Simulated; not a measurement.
# VGa2N2 at 2 levels of theory: results, times and hardware

The system is a crystal of composition VGa2N2. A run at the r²SCAN level (5 atoms, 12×12×12 k mesh) took 69 s, on 1 thread of an Intel Xeon 6975P-C (Granite Rapids). Every run below took under five minutes.

Cell: 5 atoms, space group R-3m, edges of 7.533 Å, angles of 22.8°, 11.25 Å³ per atom. Single points with forces, stress and populations, run with an electronic-structure code. Settings: a 12×12×12 k mesh; spin-polarised. Each run used 1 thread of an Intel Xeon 6975P-C (Granite Rapids).
- PBE (plane waves to 420 eV with PAW; also bands on a path, DOS, Bader charges and fields on a grid): 99 s; no gap, pressure 0.0 GPa, largest force 0.001 eV/Å, net moment 0.80 μB
- r²SCAN (plane waves to 500 eV with PAW): 69 s; no gap, pressure −1.9 GPa, largest force 0.868 eV/Å, net moment 2.07 μB

No ratio is drawn from the two times, since the runs differ in settings.

The r²SCAN run was launched with `dft run input.yaml --threads 1 --pin off --max-ram 2560MiB --backend cpu --events-out ev --progress --plain --runs-dir out`.

Times are wall-clock times, each measured once on a host shared with other jobs, which makes it rough. The program was a development build of December 2026, and later builds may differ in speed. With spin, its times can include a search for a lower state. Some runs may not have reached the lowest state. The results hold for the settings shown, and need not be converged.
